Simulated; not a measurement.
# InH2Se at 6 levels of theory: results, times and hardware

InH2Se has 4 atoms, and is taken here with a charge of −1 and with spin multiplicity 1. A run at the CCSD(T)/def2-TZVPPD level (147 basis functions) needed 40 s, on 2 threads of an Arm Neoverse V2. Every run below took under a minute.

Neighbour distances: In–Se 2.77 Å, Se–H 1.52 Å. Single points, run with an electronic-structure code. Settings: def2-TZVPPD (147 functions); core potential. Hardware for each run: 2 threads of an Arm Neoverse V2.
- PBE-D4: 11 s; energy −2592.52406 hartree
- r²SCAN-D4: 14 s; energy −2592.93304 hartree
- B3LYP-D4: 11 s; energy −2592.99374 hartree
- PBE0-D4: 6.5 s; energy −2592.59109 hartree, HOMO–LUMO gap 1.32 eV
- ωB97M-V: 22 s; energy −2592.67051 hartree
- CCSD(T) (13 frozen orbitals): 40 s; energy −2590.78509 hartree, correlation energy −0.61670 hartree

At the same numerical settings on the same kind of machine, r²SCAN-D4 took about 1.3 times as long as PBE-D4, ωB97M-V about 2.0 times and CCSD(T) about 3.8 times. The highest filled level lies above zero in at least one run, where the extra charge is then held only by the finite basis.

The CCSD(T) run was launched with `dft run in.yaml --threads 2 --pin off --events-out ev --progress --plain --max-ram 4352MiB`.

Each time is the wall time of a single run on a shared host, where other jobs can slow it. The times of the program are those of a development build of December 2026. Unless noted, its times include a search for a lower state from other starts. Results belong to these settings; their convergence is not shown here.
